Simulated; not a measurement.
# Timings for YZr7O15: PBE, HSE06 and more

The system is a supercell of composition YZr7O15. A run at the HSE06 level (23 atoms, 1×1×1 shifted k mesh) needed 34 s, on 8 threads of an AMD EPYC 7R43 (Zen 3), building on an earlier run. Every run below took under a minute.

Cell: 23 atoms, edges of 7.358 Å, angles of 121°, 121° and 88.2°, 12.05 Å³ per atom. Single points with forces, run with an electronic-structure code. Settings: a 1×1×1 shifted k mesh; spin-polarised; total moment held. Hardware for each run: 8 threads of an AMD EPYC 7R43 (Zen 3).

| Method | Basis | Gap (eV) | Largest force (eV/Å) | Net moment (μB) | Wall time | Notes |
| --- | --- | --- | --- | --- | --- | --- |
| PBE | PAW (an earlier set), 550 eV | 1.13 | 0.007 | 1.00 | 4.7 s |  |
| r²SCAN | PAW (an earlier set), 500 eV | 1.49 | 0.122 | 1.00 | 8.6 s |  |
| HSE06 | PAW (an earlier set), 420 eV | 2.12 | 0.208 | 1.00 | 34 s | started from an earlier run; also populations, field gradients and analysis of states |

No ratio to PBE is drawn for r²SCAN or HSE06, since the runs differ in settings. At one k point in this cell, the results of HSE06 may be off.

The HSE06 run was launched with `dft run input.yaml --threads 8 --pin off --max-ram 18841MiB --backend cpu --events-out ev --progress --plain --runs-dir out`.

Times are wall-clock times, each measured once on a shared host, where other jobs can slow it. The times of the program are those of a development build of December 2026. With spin, its times can include a search for a lower state. Gaps lie between the cell's highest filled and lowest empty level on the k mesh. The 1×1×1 mesh is coarse, and a denser one would cost more. The results hold for the settings shown, and need not be converged.
